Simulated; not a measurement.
# What PBE and r²SCAN cost for TiTa7

The system is a crystal of composition TiTa7. A run at the r²SCAN level (8 atoms, 12×12×2 k mesh) took 74 s, on 1 thread of an AMD EPYC 7R43 (Zen 3). Every run below took under five minutes.

Cell: 8 atoms, space group Cmmm, edges of 2.865, 2.865 and 18.712 Å, angles of 90°, 90° and 109.2°, 18.13 Å³ per atom. Single points with forces and stress, run with an electronic-structure code. Settings: no spin polarisation. Each run used 1 thread of an AMD EPYC 7R43 (Zen 3).

| Method | Basis | k mesh | Gap (eV) | Pressure (GPa) | Largest force (eV/Å) | Wall time |
| --- | --- | --- | --- | --- | --- | --- |
| PBE | PAW, 420 eV | 8×8×2 | none | −0.2 | 0.041 | 17 s |
| r²SCAN | PAW, 500 eV | 12×12×2 | none | −2.1 | 0.060 | 74 s |

No cost ratio is given, since the runs differ in settings.

The r²SCAN run was launched with `dft run input.yaml --threads 1 --pin off --max-ram 2560MiB --backend cpu --events-out ev --progress --plain --runs-dir out`.

Each time is the wall time of a single run on a shared host, where other jobs can slow it. The program was a development build of December 2026, and later builds may differ in speed. Results belong to these settings; their convergence is not shown here.
